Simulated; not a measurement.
# C2Sc2 at 4 levels of theory: results, times and hardware

C2Sc2 has 4 atoms, and is taken here with a charge of −1 and with spin multiplicity 2. A run at the B3LYP/def2-TZVPD level (170 basis functions) needed 28 s, on 4 threads of an Arm Neoverse V2. Every run below took under a minute.

Neighbour distances: Sc–Sc 3.81 Å, Sc–C 2.03 Å, C–C 1.39 Å. Single points, computed with an electronic-structure code. Settings: def2-TZVPD (170 functions). Each one ran with 4 threads of an Arm Neoverse V2.

| Method | Energy (hartree) | Wall time | Notes |
| --- | --- | --- | --- |
| PBE-D4 | −1597.00379 | 13 s | unrestricted; no search from other starts; started from an earlier run |
| r²SCAN-D4 | −1597.41152 | 59 s | unrestricted; no search from other starts; started from an earlier run |
| B3LYP | −1603.65983 | 28 s | restricted open-shell; scalar-relativistic; also forces |
| PBE0-D4 | −1597.04731 | 13 s | unrestricted; no search from other starts; started from an earlier run |

No ratio to PBE-D4 is drawn for r²SCAN-D4, B3LYP or PBE0-D4, because of different settings or a start from an earlier run. The highest filled level lies above zero in at least one run, where the extra charge is then held only by the finite basis. ⟨S²⟩ of the unrestricted determinant reaches 1.25, against 0.75 for a pure spin state.

The B3LYP run was launched with `dft run in.yaml --threads 4 --pin off --events-out ev --progress --plain --max-ram 3916MiB`.

Each time is the wall time of a single run on a host shared with other jobs, which makes it rough. The program was a development build of December 2026, and later builds may differ in speed. Unless noted, its times include a search for a lower state from other starts. The results hold for the settings shown, and need not be converged.
